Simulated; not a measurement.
# Timings for Zr3N4: PBE, HSE06 and more

The system is a crystal of composition Zr3N4. A run at the HSE06 level (14 atoms, 4×4×4 k mesh) needed 99 s, on one NVIDIA H100 GPU and 2 threads of an AMD EPYC 7R13 (Zen 3). Every run below took under five minutes.

Cell: 14 atoms, space group Fd-3m, edges of 6.462 Å, angles of 60°, 13.63 Å³ per atom. Single points with forces, stress and bands on a path, run with an electronic-structure code. Settings: no spin polarisation. Hardware for each run: one NVIDIA H100 GPU and 2 threads of an AMD EPYC 7R13 (Zen 3).
- PBE (plane waves to 420 eV with PAW; 6×6×6 mesh; also fields on a grid): 6.0 s; gap 0.61 eV, pressure 1.6 GPa, largest force 0.054 eV/Å
- r²SCAN (plane waves to 500 eV with PAW; 6×6×6 mesh): 4.5 s; gap 0.97 eV, pressure 0.0 GPa, largest force 0.000 eV/Å
- HSE06 (plane waves to 420 eV with PAW; 4×4×4 mesh; also fields on a grid): 99 s; gap 1.59 eV, pressure −2.5 GPa, largest force 0.016 eV/Å
- PBE0 (plane waves to 420 eV with PAW; 4×4×4 mesh): 98 s; gap 2.27 eV, pressure −2.4 GPa, largest force 0.012 eV/Å

No ratio to PBE is drawn for r²SCAN, HSE06 or PBE0, since the runs differ in settings.

Starting cell: 14 atoms, space group Fd-3m, edges of 6.478 Å, angles of 60°, 13.73 Å³ per atom. Relaxations of cell and atoms, computed with an electronic-structure code. Settings: a 4×4×4 k mesh; no spin polarisation. Each one ran with one NVIDIA H100 GPU and 2 threads of an AMD EPYC 7R13 (Zen 3).
- PBEsol (plane waves to 420 eV with PAW): 13 s; relaxed volume 13.38 Å³/atom, gap 0.50 eV
- r²SCAN (plane waves to 500 eV with PAW): 13 s; relaxed volume 13.63 Å³/atom, gap 0.97 eV

No cost ratio is given, since the runs differ in settings.

Each time is the wall time of a single run on a host shared with other jobs, which makes it rough. Other jobs may have used the GPU too. The times of the program are those of a development build of December 2026. Gaps are read on the k mesh, which can miss the band edges. Results belong to these settings; their convergence is not shown here.
